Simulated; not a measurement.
BeSe: results and run times by method

BeSe has 2 atoms, and is taken here with a charge of −1 and with spin multiplicity 6, which need not be its ground state. A run at the CCSD/6-31G level (38 basis functions) needed 3.7 s, on 1 thread of an Arm Neoverse V1. Every run below took under a minute.

Neighbour distances: Be–Se 2.17 Å. Single points, run with an electronic-structure code. Settings: unrestricted. Hardware for each run: 1 thread of an Arm Neoverse V1.

Method   Basis                       Energy (hartree)  Correlation energy (hartree)  Wall time  Notes
BLYP     aug-cc-pVDZ (59 functions)  −2416.07763       –                             13 s
PBE      aug-cc-pVDZ (59 functions)  −2415.66535       –                             13 s
r²SCAN   aug-cc-pVDZ (59 functions)  −2416.03812       –                             30 s       also forces
HF       aug-cc-pVDZ (59 functions)  −2414.29330       –                             8.0 s
B3LYP    aug-cc-pVDZ (59 functions)  −2416.08913       –                             18 s
ωB97M-V  aug-cc-pVDZ (59 functions)  −2415.89869       –                             52 s       also forces
ωB97X-V  aug-cc-pVDZ (59 functions)  −2415.80618       –                             23 s
B2PLYP   aug-cc-pVDZ (59 functions)  −2415.60131       –                             48 s       15 frozen orbitals
RPA@PBE  aug-cc-pVDZ (59 functions)  −2414.49718       −0.22646                      21 s       15 frozen orbitals
CCSD     6-31G (38 functions)        −2414.08331       −0.16872                      3.7 s      9 frozen orbitals

No ratio to PBE/aug-cc-pVDZ is drawn for the higher levels, because of different settings or searches for a lower state. The highest filled level lies above zero in at least one run, where the extra charge is then held only by the finite basis.

The CCSD/6-31G run was launched with:
    dft run in.yaml --threads 1 --pin off --events-out ev --progress --plain --max-ram 2393MiB

Times are wall-clock times, each measured once on a host shared with other jobs, which makes it rough. The times of the program are those of a development build of December 2026. Unless noted, its times include a search for a lower state from other starts. The results hold for the settings shown, and need not be converged.
